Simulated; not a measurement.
The cost of calculations on TiB6

TiB6 has 7 atoms, and is taken here as neutral and with spin multiplicity 1. A run at the CCSD(T)/def2-TZVPP level (250 basis functions) needed 11 min, on 4 threads of an Arm Neoverse V2, building on an earlier run.

Neighbour distances: Ti–B 2.03 to 2.55 Å, B–B 1.58 to 1.79 Å. Single points, run with an electronic-structure code. Settings: no search from other starts; started from an earlier run. Each one ran with 4 threads of an Arm Neoverse V2.

Method     Basis                       Energy (hartree)  Correlation energy (hartree)  HOMO–LUMO gap (eV)  Dipole (D)  Wall time  Notes
LDA        def2-TZVP (231 functions)   −994.72521        –                             0.88                –           1.4 s
PBE-D4     def2-TZVP (231 functions)   −997.94070        –                             0.91                4.41        2.9 s      also forces
r²SCAN-D4  def2-TZVP (231 functions)   −998.24677        –                             1.07                –           4.9 s
PBE0-D4    def2-TZVP (231 functions)   −997.94944        –                             2.53                –           5.5 s
B2PLYP     def2-TZVP (231 functions)   −998.03424        –                             –                   –           6.5 s      11 frozen orbitals
MP2        def2-TZVP (231 functions)   −997.20597        −1.03596                      –                   –           5.5 s      11 frozen orbitals
RPA@PBE    def2-TZVP (231 functions)   −997.64935        −1.58397                      –                   –           5.5 s      11 frozen orbitals
CCSD(T)    def2-TZVPP (250 functions)  −997.31442        −1.14294                      –                   –           11 min     11 frozen orbitals

No ratio to PBE-D4/def2-TZVP is drawn for the higher levels, since the runs differ in settings. The T1 diagnostic reaches 0.073, so coupled cluster is less dependable here than usual.

The CCSD(T)/def2-TZVPP run was launched with:
    dft run in.yaml --threads 4 --pin off --events-out ev --progress --plain --max-ram 4787MiB

Times are wall-clock times, each measured once on a shared host, where other jobs can slow it. The program was a development build of December 2026, and later builds may differ in speed. The results hold for the settings shown, and need not be converged.
